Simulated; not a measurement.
MoHSOF3 at 11 levels of theory: results, times and hardware

MoHSOF3 (SMILES [OH][Mo]([F])([F])([F])=[S]) has 7 atoms, and is taken here as neutral and with spin multiplicity 1. A run at the CCSD(T)/def2-TZVPP level (236 basis functions) needed 6.5 s, on one NVIDIA H100 GPU and 2 threads of an AMD EPYC 7R13 (Zen 3). Every run below took under a minute.

Neighbour distances: Mo–S 2.07 Å, Mo–F 1.84 to 1.85 Å, Mo–O 1.85 Å, O–H 0.96 Å. Single points, run with an electronic-structure code.

Method      Basis                       Energy (hartree)  Correlation energy (hartree)  HOMO–LUMO gap (eV)  Dipole (D)  Wall time  Hardware                                            Notes
LDA         def2-TZVPP (236 functions)  −838.28194        –                             3.08                –           2.3 s      2 threads, AMD EPYC 7R13 (Zen 3)                    core potential
BLYP-D4     def2-TZVPP (236 functions)  −842.15080        –                             3.07                –           4.3 s      2 threads, AMD EPYC 7R13 (Zen 3)                    core potential
B97M-V      def2-TZVPP (236 functions)  −841.93755        –                             3.47                –           13 s       2 threads, AMD EPYC 7R13 (Zen 3)                    core potential
r²SCAN-D4   def2-TZVPP (236 functions)  −842.03374        –                             3.41                2.29        9.0 s      2 threads, AMD EPYC 7R13 (Zen 3)                    core potential; also forces
HSE06-D4    def2-TZVPP (236 functions)  −841.61091        –                             4.40                –           8.0 s      2 threads, AMD EPYC 7R13 (Zen 3)                    core potential
PBE0-D4     def2-TZVPP (236 functions)  −841.63369        –                             5.18                –           6.0 s      2 threads, AMD EPYC 7R13 (Zen 3)                    core potential
r²SCANh-D4  def2-TZVPP (236 functions)  −841.97206        –                             4.19                –           9.5 s      2 threads, AMD EPYC 7R13 (Zen 3)                    core potential
PBE-QIDH    def2-TZVPP (236 functions)  −841.43125        –                             –                   –           17 s       2 threads, AMD EPYC 7R13 (Zen 3)                    9 frozen orbitals; core potential
MP2         cc-pVTZ-DK (245 functions)  −4820.86382       −1.79119                      –                   –           33 s       2 threads, AMD EPYC 7R13 (Zen 3)                    23 frozen orbitals; also forces
RPA@PBE     def2-TZVPP (236 functions)  −841.56475        −2.57393                      –                   –           10 s       2 threads, AMD EPYC 7R13 (Zen 3)                    9 frozen orbitals; core potential
CCSD(T)     def2-TZVPP (236 functions)  −840.92297        −1.81087                      –                   –           6.5 s      1 × NVIDIA H100 + 2 threads, AMD EPYC 7R13 (Zen 3)  9 frozen orbitals; core potential

On like hardware and at like settings, PBE0-D4/def2-TZVPP took about 0.48 times as long as B97M-V/def2-TZVPP. A ratio under one can come from fewer iterations or a quieter host. No ratio to B97M-V/def2-TZVPP is drawn for some of the others, because of different hardware or settings or possibly different loads on the hosts. A busy host probably lengthened the run of CCSD(T)/def2-TZVPP.

The CCSD(T)/def2-TZVPP run was launched with:
    dft run in.yaml --threads 2 --pin off --events-out ev --progress --plain --max-ram 22528MiB --backend cuda --devices 0, --max-vram 18GiB

Times are wall-clock times, each measured once on a shared host, where other jobs can slow it. Other jobs may have used the GPU too. The program was a development build of December 2026, and later builds may differ in speed. Unless noted, its times include a search for a lower state from other starts. The results hold for the settings shown, and need not be converged.
